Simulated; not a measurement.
# WH3OF5 at 2 levels of theory: results, times and hardware

WH3OF5 has 10 atoms, and is taken here as neutral and with spin multiplicity 1. A geometry optimisation at the B3LYP/def2-SVP level (131 basis functions) finished in 45 s, on 4 threads of an Arm Neoverse V2.

Neighbour distances at the start: W–F 1.85 to 1.87 Å, W–H 1.71 Å, O–H 0.97 to 0.99 Å. No bond of normal length joins WHF5 and H2O, which come within 1.87 Å. Geometry optimisation, computed with an electronic-structure code. Settings: def2-SVP (131 functions); core potential. B3LYP took 45 s on 4 threads of an Arm Neoverse V2. Result: energy −643.12658 hartree, dipole 4.50 D.

Neighbour distances at the start: W–F 1.84 to 1.85 Å, W–H 1.66 Å, O–H 0.95 to 0.97 Å. No bond of normal length joins WHF5 and H2O, which come within 2.13 Å. Geometry optimisation, run with an electronic-structure code. Settings: def2-SVP (131 functions); core potential. HF took 40 s on 2 threads of an Intel Xeon 6975P-C (Granite Rapids). Result: energy −639.86788 hartree, dipole 5.22 D.

The B3LYP run was launched with `dft run input.yaml --threads 4 --pin off --max-ram 5120MiB --backend cpu --events-out ev --progress --plain --runs-dir out`.

Each time is the wall time of a single run on a shared host, where other jobs can slow it. The program was a development build of December 2026, and later builds may differ in speed. Unless noted, its times include a search for a lower state from other starts. Results belong to these settings; their convergence is not shown here.
